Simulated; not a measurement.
How long does HSE06 take for Ca7PbS8?

The system is a periodic cell of composition Ca7PbS8. A run at the HSE06 level (64 atoms, 1×1×1 shifted k mesh) took 38 s, on one NVIDIA H100 GPU and 4 threads of an AMD EPYC 7R13 (Zen 3). Every run below took under a minute.

Cell: 64 atoms, space group Cmmm, edges of 11.351 Å, angles of 90°, 22.85 Å³ per atom. Single point with forces, populations, fields on a grid and analysis of states, run with an electronic-structure code. Settings: plane waves to 420 eV with PAW; a 1×1×1 shifted k mesh; no spin polarisation; symmetry off. HSE06 took 38 s on one NVIDIA H100 GPU and 4 threads of an AMD EPYC 7R13 (Zen 3). Result: gap 3.63 eV, largest force 0.029 eV/Å.

Starting cell: 64 atoms, edges of 11.330 Å, angles of 90°, 22.73 Å³ per atom. Relaxation of the atoms and part of the cell, computed with an electronic-structure code. Further output: populations. Settings: plane waves to 420 eV with PAW; a 1×1×1 shifted k mesh; no spin polarisation; symmetry off. PBEsol took 9.8 s on one NVIDIA H100 GPU and 4 threads of an AMD EPYC 7R13 (Zen 3). Result: relaxed volume 22.85 Å³/atom, gap 2.66 eV.

The HSE06 run was launched with:
    dft run in.yaml --threads 4 --pin off --max-ram 42750MiB --runs-dir r --events-out ev --progress --plain --backend cuda --devices 0, --max-vram 37GiB

Times are wall-clock times, each measured once on a host shared with other jobs, which makes it rough. Other jobs may have used the GPU too. The program was a development build of December 2026, and later builds may differ in speed. Gaps are read on the k mesh, which can miss the band edges. Results belong to these settings; their convergence is not shown here.
